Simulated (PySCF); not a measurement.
# C8H12: results and run times by method

C8H12 (SMILES C=CC1CCC2CC12) has 20 atoms, and is taken here as neutral and with spin multiplicity 1. An NMR calculation at the PBE0/pcSseg-1 level (196 basis functions) finished in 32 s in PySCF, on 1 thread of an Arm Neoverse V1. Every run below took under a minute.

Neighbour distances: C–C 1.32 to 1.54 Å, C–H 1.08 to 1.10 Å. NMR calculations, computed with PySCF 2.14.0 (with in-house routines). Settings: density fitting. Hardware for each run: 1 thread of an Arm Neoverse V1.

| Method | Basis | Mean C shielding (ppm) | Mean H shielding (ppm) | HOMO–LUMO gap (eV) | Wall time | Notes |
| --- | --- | --- | --- | --- | --- | --- |
| LDA | 6-311G** (216 functions) | 129.9 | 28.97 | 5.63 | 50 s | also field gradients |
| OPBE | pcSseg-0 (96 functions) | 142.0 | 30.77 | 6.03 | 12 s |  |
| PBE0 | pcSseg-1 (196 functions) | 133.8 | 29.25 | 7.89 | 32 s | also field gradients |

No ratio to LDA/6-311G** is drawn for PBE0/pcSseg-1, since the runs differ in settings.

Each time is the wall time of a single run on a shared host, where other jobs can slow it. The results hold for the settings shown, and need not be converged.
